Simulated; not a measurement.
# What HF and r²SCAN cost for C2H6FO2Sc

C2H6FO2Sc has 12 atoms, and is taken here as neutral and with spin multiplicity 3, which need not be its ground state. A run at the r²SCAN-D4/def2-SVP level (131 basis functions) finished in 11 s, on 2 threads of an Arm Neoverse V2.

Neighbour distances include: Sc–F 1.83 Å, Sc–O 1.88 to 1.93 Å, Sc–C 2.87 Å, C–O 1.36 Å. Single points, run with an electronic-structure code. Settings: unrestricted. Each run used 2 threads of an Arm Neoverse V2.

| Method | Basis | Energy (hartree) | Wall time | Notes |
| --- | --- | --- | --- | --- |
| r²SCAN-D4 | def2-SVP (131 functions) | −1090.31916 | 11 s | no search from other starts |
| HF | STO-3G (49 functions) | −1076.32649 | 2.0 s |  |

No ratio is drawn from the two times, since the runs differ in settings.

The r²SCAN-D4/def2-SVP run was launched with `dft run input.yaml --threads 2 --pin off --max-ram 6090MiB --events-out events.jsonl --progress --plain --runs-dir runs`.

Each time is the wall time of a single run on a host shared with other jobs, which makes it rough. The times of the program are those of a development build of December 2026. Unless noted, its times include a search for a lower state from other starts. Results belong to these settings; their convergence is not shown here.
